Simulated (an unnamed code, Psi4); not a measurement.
# What PBE and MP3 cost for C4H3

C4H3 (SMILES [C-]#CC=C) has 7 atoms, and is taken here with a charge of −1 and with spin multiplicity 3, which need not be its ground state. A run at the MP3/6-311+G** level (106 basis functions) took 37 s in Psi4, on 1 thread of an Intel Xeon Platinum 8259CL (Cascade Lake).

Neighbour distances: C–C 1.24 to 1.40 Å, C–H 1.08 to 1.10 Å. Single points, run with Psi4 1.11. Settings: 6-311+G** (106 functions); unrestricted.
- PBE (also forces): 44 s on 1 thread of an Intel Xeon Platinum 8559C (Emerald Rapids); energy −153.85920 hartree
- SVWN5 (also forces): 40 s on 1 thread of an Intel Xeon Platinum 8375C (Ice Lake); energy −152.62004 hartree
- TPSS: 77 s on 1 thread of an Intel Xeon Platinum 8559C (Emerald Rapids); energy −154.09527 hartree
- DSD-PBEP86 (4 frozen orbitals; density fitting for correlation): 86 s on 1 thread of an Intel Xeon Platinum 8259CL (Cascade Lake); energy −153.68817 hartree
- MP3 (4 frozen orbitals): 37 s on 1 thread of an Intel Xeon Platinum 8259CL (Cascade Lake); energy −153.55078 hartree, correlation energy −0.52676 hartree

No ratio to PBE is drawn for TPSS, DSD-PBEP86 or MP3, since the runs differ in hardware or settings. The highest filled level lies above zero in at least one run, where the extra charge is then held only by the finite basis. ⟨S²⟩ of the unrestricted determinant reaches 2.31, against 2.00 for a pure spin state.

Another geometry was used too. Neighbour distances: C–C 1.26 to 1.41 Å, C–H 1.09 to 1.11 Å. Single point, computed with the unnamed code. Settings: def2-TZVPD (175 functions); unrestricted. PBE0 result: energy −153.88619 hartree.

The MP3/6-311+G** run was launched with `psi4 -n 1 c4h3.inp c4h3.out`.

Times are wall-clock times, each measured once on a host shared with other jobs, which makes it rough. Results belong to these settings; their convergence is not shown here.
